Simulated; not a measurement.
# What BLYP and CCSD(T) cost for Si2H4Br2

Si2H4Br2 (SMILES [SiH3][SiH](Br)Br) has 8 atoms, and is taken here as neutral and with spin multiplicity 1. A run at the CCSD(T)/def2-TZVPP level (236 basis functions) finished in 2.7 min, on 4 threads of an Intel Xeon Platinum 8259CL (Cascade Lake).

Neighbour distances: Si–Br 2.22 Å, Si–Si 2.33 Å, Si–H 1.48 to 1.49 Å. Single points, run with an electronic-structure code. Each one ran with 4 threads of an Intel Xeon Platinum 8259CL (Cascade Lake).

| Method | Basis | Energy (hartree) | Correlation energy (hartree) | HOMO–LUMO gap (eV) | Dipole (D) | Wall time | Notes |
| --- | --- | --- | --- | --- | --- | --- | --- |
| BLYP-D4 | def2-TZVPP (236 functions) | −5729.86302 | – | 5.11 | – | 3.3 s |  |
| revPBE-D4 | def2-TZVPP (236 functions) | −5729.26732 | – | 5.15 | – | 2.9 s |  |
| B97M-V | def2-TZVPP (236 functions) | −5728.73907 | – | 5.71 | – | 10 s |  |
| r²SCAN-D4 | def2-TZVPP (236 functions) | −5729.73130 | – | 5.65 | 1.45 | 5.5 s | also forces |
| HSE06-D4 | def2-TZVPP (236 functions) | −5728.97474 | – | 6.35 | – | 5.5 s |  |
| PBE0-D4 | def2-TZVPP (236 functions) | −5728.97964 | – | 7.11 | – | 5.0 s |  |
| r²SCANh-D4 | def2-TZVPP (236 functions) | −5729.72783 | – | 6.37 | – | 7.0 s |  |
| PBE-QIDH | def2-TZVPP (236 functions) | −5728.18440 | – | – | – | 8.0 s | 28 frozen orbitals |
| MP2 | aug-cc-pVTZ (310 functions) | −5725.96224 | −0.71699 | – | – | 34 s | 28 frozen orbitals |
| RPA@PBE | def2-TZVPP (236 functions) | −5726.37305 | −1.29254 | – | – | 4.8 s | 28 frozen orbitals |
| CCSD(T) | def2-TZVPP (236 functions) | −5726.01357 | −0.86797 | – | – | 2.7 min | 28 frozen orbitals |

With matching settings and hardware, PBE-QIDH/def2-TZVPP took about 2.4 times as long as BLYP-D4/def2-TZVPP, RPA@PBE/def2-TZVPP about 1.4 times and CCSD(T)/def2-TZVPP about 48 times. No ratio to BLYP-D4/def2-TZVPP is drawn for r²SCAN-D4/def2-TZVPP or MP2/aug-cc-pVTZ, since the runs differ in settings.

The CCSD(T)/def2-TZVPP run was launched with `dft run in.yaml --threads 4 --pin off --events-out ev --progress --plain --max-ram 10444MiB`.

Each time is the wall time of a single run on a shared host, where other jobs can slow it. The times of the program are those of a development build of December 2026. Unless noted, its times include a search for a lower state from other starts. The results hold for the settings shown, and need not be converged.
